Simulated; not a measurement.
# What r²SCAN and PBE0 cost for CH2NSn

CH2NSn (SMILES C#[N+][SnH]) has 5 atoms, and is taken here with a charge of +1 and with spin multiplicity 3, which need not be its ground state. A run at the PBE0/def2-TZVPD level (148 basis functions) needed 6.9 s, on 1 thread of an Arm Neoverse V1. Every run below took under ten seconds.

Neighbour distances: Sn–N 2.33 Å, C–N 1.15 Å, Sn–H 1.77 Å, C–H 1.09 Å. Single point, run with an electronic-structure code. Settings: def2-TZVPD (148 functions); unrestricted; core potential. PBE0 took 6.9 s on 1 thread of an Arm Neoverse V1. Result: energy −307.91701 hartree.

Another geometry was used too. Neighbour distances: Sn–N 2.36 Å, C–N 1.14 Å, Sn–H 1.88 Å, C–H 1.07 Å. Single point, run with an electronic-structure code. Settings: def2-SVP (64 functions); unrestricted; no search from other starts; core potential. r²SCAN-D4 took 3.3 s on 1 thread of an Arm Neoverse V1. Result: energy −307.93200 hartree.

The PBE0/def2-TZVPD run was launched with `dft run input.yaml --threads 1 --pin off --max-ram 2610MiB --events-out events.jsonl --progress --plain --runs-dir runs`.

Each time is the wall time of a single run on a shared host, where other jobs can slow it. The times of the program are those of a development build of December 2026. Unless noted, its times include a search for a lower state from other starts. Results belong to these settings; their convergence is not shown here.
